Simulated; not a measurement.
# K4Na4 at 9 levels of theory: results, times and hardware

K4Na4 has 8 atoms, and is taken here as neutral and with spin multiplicity 1. A run at the CCSD(T)/def2-SVP level (156 basis functions) finished in 3.3 min, on 4 threads of an Arm Neoverse N1, building on an earlier run. Every run below took under five minutes.

Neighbour distances: K–K 4.51 to 4.56 Å, K–Na 3.79 to 4.31 Å, Na–Na 3.56 to 3.75 Å. Single points, run with an electronic-structure code. Settings: no search from other starts. Each one ran with 4 threads of an Arm Neoverse N1.

| Method | Basis | Energy (hartree) | Correlation energy (hartree) | HOMO–LUMO gap (eV) | Dipole (D) | Wall time | Notes |
| --- | --- | --- | --- | --- | --- | --- | --- |
| PBE | def2-TZVP (260 functions) | −3047.58991 | – | 0.89 | – | 14 s | started from an earlier run |
| r²SCAN | def2-TZVP (260 functions) | −3048.62478 | – | 0.95 | 2.82 | 35 s | started from an earlier run; also forces |
| HF | 6-31G (160 functions) | −3043.86358 | – | 3.52 | – | 8.0 s |  |
| B3LYP | def2-TZVP (260 functions) | −3049.01144 | – | 1.47 | – | 24 s | started from an earlier run |
| BHLYP | def2-TZVP (260 functions) | −3048.88551 | – | 2.31 | – | 31 s | started from an earlier run |
| PBE0 | def2-TZVP (260 functions) | −3047.82869 | – | 1.61 | – | 30 s | started from an earlier run |
| MP2 | def2-TZVP (260 functions) | −3045.46605 | −1.42492 | – | – | 27 s | 24 frozen orbitals; started from an earlier run |
| RPA@PBE | def2-TZVP (260 functions) | −3046.19457 | −2.19181 | – | – | 33 s | 24 frozen orbitals; started from an earlier run |
| CCSD(T) | def2-SVP (156 functions) | −3043.86646 | −0.36391 | – | – | 3.3 min | 24 frozen orbitals; started from an earlier run |

No ratio to PBE/def2-TZVP is drawn for the higher levels, because of different settings or a start from an earlier run.

The CCSD(T)/def2-SVP run was launched with `dft run in.yaml --threads 4 --pin off --events-out ev --progress --plain --max-ram 4787MiB`.

Each time is the wall time of a single run on a host shared with other jobs, which makes it rough. The times of the program are those of a development build of December 2026. The results hold for the settings shown, and need not be converged.
